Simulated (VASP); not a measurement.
# How long does HSE06 take for Si3C?

The system is a periodic cell of composition Si3C. A run at the HSE06 level (64 atoms, 1×1×1 k mesh) needed 15 min in VASP, with 1 MPI rank on an Intel Xeon.

Cell: 64 atoms, space group P1, edges of 9.796 Å, angles of 90°, 14.69 Å³ per atom. Single points with forces and stress, run with VASP 6.6.1. Settings: plane waves to 520 eV with PAW (C, Si); no spin polarisation.

| Method | k mesh | Gap (eV) | Pressure (GPa) | Largest force (eV/Å) | Wall time | Hardware | Notes |
| --- | --- | --- | --- | --- | --- | --- | --- |
| PBEsol | 1×1×1 shifted | – | 0.2 | 0.062 | 6.9 min | 1 MPI rank, Intel Xeon (Emerald Rapids) | also fields on a grid |
| HSE06 | 1×1×1 | 0.61 | −0.5 | 0.509 | 15 min | 1 MPI rank, Intel Xeon | PRECFOCK = Fast |

No cost ratio is given, since the runs differ in hardware and settings. The time of HSE06 includes a first step with PBE, which took 3.3 min.

Each step of the HSE06 run was launched with `mpirun -np 1 vasp_gam > vasp.out`.

Times are wall-clock times, each measured once on a host shared with other jobs, which makes it rough. Gaps are read on the k mesh, which can miss the band edges. Results belong to these settings; their convergence is not shown here.
